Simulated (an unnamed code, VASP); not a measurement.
KSbS2: results and run times by method

The system is a crystal of composition KSbS2. A run at the G₀W₀@PBE level (4 atoms, 4×4×4 k mesh) finished in 15 min in the unnamed code, on 2 threads of an Intel Xeon 6975P-C (Granite Rapids).

Cell: 4 atoms, space group R-3m, edges of 7.736 Å, angles of 30.3°, 26.11 Å³ per atom. Single points, computed with the unnamed code. Settings: no spin polarisation.

Method      Basis        k mesh  Gap (eV)  Pressure (GPa)  Largest force (eV/Å)  Wall time  Hardware                                        Notes
PBE         PAW, 420 eV  6×6×6   0.98      0.9             0.048                 1.3 s      4 threads, Arm Neoverse V2                      also forces, stress and fields on a grid
r²SCAN      PAW, 500 eV  6×6×6   1.20      –               –                     67 s       4 threads, Arm Neoverse V2                      also fields on a grid and optical spectra
HSE06       PAW, 420 eV  4×4×4   1.58      −0.5            0.121                 51 s       4 threads, Arm Neoverse V2                      also forces, stress and bands on a path
G₀W₀@HSE06  PAW, 420 eV  4×4×4   1.86      –               –                     7.5 min    2 threads, Intel Xeon 6975P-C (Granite Rapids)  392 empty bands; screening to 140 eV; contour deformation
G₀W₀@LDA    PAW, 420 eV  4×4×4   1.57      –               –                     4.0 min    2 threads, Intel Xeon 6975P-C (Granite Rapids)  392 empty bands; screening to 140 eV; contour deformation
G₀W₀@PBE    PAW, 420 eV  4×4×4   1.61      –               –                     15 min     2 threads, Intel Xeon 6975P-C (Granite Rapids)  721 empty bands; screening to 210 eV; contour deformation

No ratio to PBE is drawn for the higher levels, since the runs differ in hardware or settings. The 1.86 eV of G₀W₀@HSE06 is a quasiparticle gap; its starting point has 1.58 eV.

Starting cell: 4 atoms, space group R-3m, edges of 7.232 Å, angles of 30.5°, 21.60 Å³ per atom. Relaxation of cell and atoms, run with VASP 6.6.1. Settings: plane waves to 550 eV with PAW (K_sv, S, Sb); a 6×6×6 k mesh; no spin polarisation. r²SCAN result: relaxed volume 25.98 Å³/atom, gap 1.19 eV.

The G₀W₀@PBE run was launched with:
    dft run input.yaml --threads 2 --pin off --max-ram 3686MiB --backend cpu --events-out ev --progress --plain --runs-dir out

Each time is the wall time of a single run on a shared host, where other jobs can slow it. The times of the unnamed code are those of a development build of December 2026. Gaps are read on the k mesh, which can miss the band edges. The results hold for the settings shown, and need not be converged.
